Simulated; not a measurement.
How long does PBE0-DH take for C2H7AlGeO?

C2H7AlGeO has 12 atoms, and is taken here with a charge of +1 and with spin multiplicity 2. A run at the PBE0-DH/aug-cc-pVDZ level (195 basis functions) took 85 s, on 4 threads of an Arm Neoverse V1.

Neighbour distances include: Ge–C 1.98 to 2.01 Å, Al–C 1.95 Å, C–O 1.43 to 1.44 Å, Ge–H 1.54 Å. Single points with forces, computed with an electronic-structure code. Settings: unrestricted. Hardware for each run: 4 threads of an Arm Neoverse V1.

Method   Basis                        Energy (hartree)  Wall time  Notes
wPBEh    cc-pVTZ-DK (265 functions)   −2496.55327       63 s
ωB97X    def2-SVPD (181 functions)    −2491.82882       1.7 min    scalar-relativistic
PBE0-DH  aug-cc-pVDZ (195 functions)  −2473.94850       85 s       17 frozen orbitals

No ratio to wPBEh/cc-pVTZ-DK is drawn for ωB97X/def2-SVPD or PBE0-DH/aug-cc-pVDZ, since the runs differ in settings.

The PBE0-DH/aug-cc-pVDZ run was launched with:
    dft run in.yaml --threads 4 --pin off --events-out ev --progress --plain --max-ram 10444MiB

Times are wall-clock times, each measured once on a shared host, where other jobs can slow it. The program was a development build of December 2026, and later builds may differ in speed. Unless noted, its times include a search for a lower state from other starts. Results belong to these settings; their convergence is not shown here.
